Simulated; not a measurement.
C3H10GaN at 3 levels of theory: results, times and hardware

C3H10GaN (SMILES CC[NH][GaH][CH3]) has 15 atoms, and is taken here as neutral and with spin multiplicity 1. A run at the CCSD(T)/def2-SVP level (138 basis functions) took 17 s, on 4 threads of an Arm Neoverse V2. Every run below took under a minute.

Neighbour distances include: Ga–N 1.83 Å, Ga–C 1.98 Å, C–N 1.45 Å, C–C 1.53 Å. Single points, run with an electronic-structure code. Hardware for each run: 4 threads of an Arm Neoverse V2.

Method   Basis                       Energy (hartree)  Correlation energy (hartree)  Wall time  Notes
MP2      def2-TZVPP (312 functions)  −2098.18410       −0.98335                      4.8 s      13 frozen orbitals
CCSD(T)  def2-SVP (138 functions)    −2097.66369       −0.90447                      17 s       13 frozen orbitals

No cost ratio is given, since the runs differ in settings.

Another geometry was used too. Neighbour distances include: Ga–N 1.83 Å, Ga–C 2.02 Å, C–N 1.46 Å, C–C 1.53 Å. Single point, run with an electronic-structure code. Settings: def2-SVP (138 functions); no search from other starts. r²SCAN-D4 took 1.6 s on 4 threads of an Arm Neoverse V2. Result: energy −2099.46200 hartree.

The CCSD(T)/def2-SVP run was launched with:
    dft run input.yaml --threads 4 --pin off --max-ram 7830MiB --events-out events.jsonl --progress --plain --runs-dir runs

Times are wall-clock times, each measured once on a host shared with other jobs, which makes it rough. The program was a development build of December 2026, and later builds may differ in speed. Unless noted, its times include a search for a lower state from other starts. Results belong to these settings; their convergence is not shown here.
